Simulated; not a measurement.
# The cost of calculations on ZnAlNH

ZnAlNH (SMILES [Al][N][ZnH]) has 4 atoms, and is taken here as neutral and with spin multiplicity 2. A run at the CCSD(T)/def2-SVP level (68 basis functions) finished in 30 s, on 1 thread of an Intel Xeon Platinum 8259CL (Cascade Lake). Every run below took under five minutes.

Neighbour distances: Zn–N 1.83 Å, Al–N 1.72 Å, Zn–H 1.53 Å. Single points, run with an electronic-structure code. Settings: unrestricted. Hardware for each run: 1 thread of an Intel Xeon Platinum 8259CL (Cascade Lake).

| Method | Basis | Energy (hartree) | Correlation energy (hartree) | Dipole (D) | Wall time | Notes |
| --- | --- | --- | --- | --- | --- | --- |
| PBE0 | def2-TZVPD (140 functions) | −2076.71793 | – | 2.22 | 28 s | also forces |
| MP2 | def2-TZVPP (151 functions) | −2075.79446 | −1.06345 | – | 86 s | 11 frozen orbitals |
| CCSD(T) | def2-SVP (68 functions) | −2074.90926 | −0.57912 | – | 30 s | 11 frozen orbitals |

No ratio to PBE0/def2-TZVPD is drawn for MP2/def2-TZVPP or CCSD(T)/def2-SVP, since the runs differ in settings. ⟨S²⟩ of the unrestricted determinant reaches 0.98, against 0.75 for a pure spin state. The T1 diagnostic reaches 0.080, so coupled cluster is less dependable here than usual.

Another geometry was used too. Neighbour distances: Zn–N 1.83 Å, Al–N 1.70 Å, Zn–H 1.50 Å. Single point, computed with an electronic-structure code. Settings: def2-SVP (68 functions); unrestricted; no search from other starts. r²SCAN-D4 took 3.6 s on 1 thread of an Intel Xeon Platinum 8259CL (Cascade Lake). Result: energy −2076.66494 hartree.

The CCSD(T)/def2-SVP run was launched with `dft run input.yaml --threads 1 --pin off --max-ram 2610MiB --events-out events.jsonl --progress --plain --runs-dir runs`.

Each time is the wall time of a single run on a host shared with other jobs, which makes it rough. The times of the program are those of a development build of December 2026. Unless noted, its times include a search for a lower state from other starts. The results hold for the settings shown, and need not be converged.
